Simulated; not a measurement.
# C2H9BHfO4 at 11 levels of theory: results, times and hardware

C2H9BHfO4 has 17 atoms, and is taken here as neutral and with spin multiplicity 1. A run at the CCSD(T)/def2-TZVPP level (399 basis functions) needed 22 s, on one NVIDIA H100 GPU and 4 threads of an AMD EPYC 7R13 (Zen 3). Every run below took under a minute.

Neighbour distances include: Hf–O 1.93 to 1.95 Å, B–O 1.35 Å, B–C 1.58 Å, O–H 0.95 Å. The geometry need not be a minimum. Single points, run with an electronic-structure code. Settings: core potential. Hardware for each run: one NVIDIA H100 GPU and 4 threads of an AMD EPYC 7R13 (Zen 3).

| Method | Basis | Energy (hartree) | Correlation energy (hartree) | HOMO–LUMO gap (eV) | Wall time | Notes |
| --- | --- | --- | --- | --- | --- | --- |
| LDA | def2-TZVPP (399 functions) | −452.61302 | – | – | 3.3 s |  |
| PBE-D4 | def2-TZVPP (399 functions) | −455.47712 | – | – | 4.4 s |  |
| B97M-V | def2-TZVPP (399 functions) | −455.85523 | – | – | 7.0 s |  |
| r²SCAN-D4 | def2-TZVPP (399 functions) | −455.73985 | – | – | 6.0 s |  |
| B3LYP-D4 | def2-TZVPP (399 functions) | −455.97659 | – | – | 3.4 s |  |
| PBE0-D4 | def2-TZVPP (399 functions) | −455.46058 | – | 7.27 | 4.0 s |  |
| ωB97M-V | def2-TZVPP (399 functions) | −455.70012 | – | – | 3.7 s |  |
| PBE-QIDH | def2-TZVPP (399 functions) | −455.32205 | – | – | 4.1 s | 7 frozen orbitals |
| MP2 | def2-QZVPP (750 functions) | −455.04060 | −1.88825 | – | 6.0 s | 7 frozen orbitals |
| RPA@PBE | def2-TZVPP (399 functions) | −455.71298 | −2.68686 | – | 4.8 s | 7 frozen orbitals |
| CCSD(T) | def2-TZVPP (399 functions) | −454.96119 | −1.82904 | – | 22 s | 7 frozen orbitals |

No ratio to PBE-D4/def2-TZVPP is drawn for the higher levels, because of different settings or a GPU on a shared host.

The CCSD(T)/def2-TZVPP run was launched with `dft run in.yaml --threads 4 --pin off --events-out ev --progress --plain --max-ram 66560MiB --backend cuda --devices 0, --max-vram 37GiB`.

Each time is the wall time of a single run on a host shared with other jobs, which makes it rough. Other jobs may have used the GPU too. The times of the program are those of a development build of December 2026. Unless noted, its times include a search for a lower state from other starts. The results hold for the settings shown, and need not be converged.
